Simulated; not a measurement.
# Timings for C14H6F6S3: PBE and PBE0

C14H6F6S3 has 29 atoms, and is taken here with a charge of +1 and with spin multiplicity 2. A run at the PBE0-D4/def2-TZVP level (767 basis functions) took 15 s, on one NVIDIA H100 GPU and 2 threads of an AMD EPYC 7R13 (Zen 3).

Neighbour distances: C–S 1.74 to 1.75 Å, C–F 1.35 to 1.36 Å, C–C 1.38 to 1.50 Å, C–H 1.10 Å. Single points, run with an electronic-structure code. Settings: def2-TZVP (767 functions); unrestricted; no search from other starts; density fitting. Each one ran with one NVIDIA H100 GPU and 2 threads of an AMD EPYC 7R13 (Zen 3).

| Method | Energy (hartree) | Wall time | Notes |
| --- | --- | --- | --- |
| PBE-D4 | −2329.31246 | 15 s | started from an earlier run |
| PBE0-D4 | −2329.40715 | 15 s |  |

No cost ratio is given, since the runs differ in settings. A busy host probably lengthened the runs of PBE-D4 and PBE0-D4.

The PBE0-D4 run was launched with `dft run in.yaml --threads 2 --pin off --events-out ev --progress --plain --max-ram 32768MiB --backend cuda --devices 0, --max-vram 18GiB`.

Times are wall-clock times, each measured once on a host shared with other jobs, which makes it rough. Other jobs may have used the GPU too. The program was a development build of December 2026, and later builds may differ in speed. The results hold for the settings shown, and need not be converged.
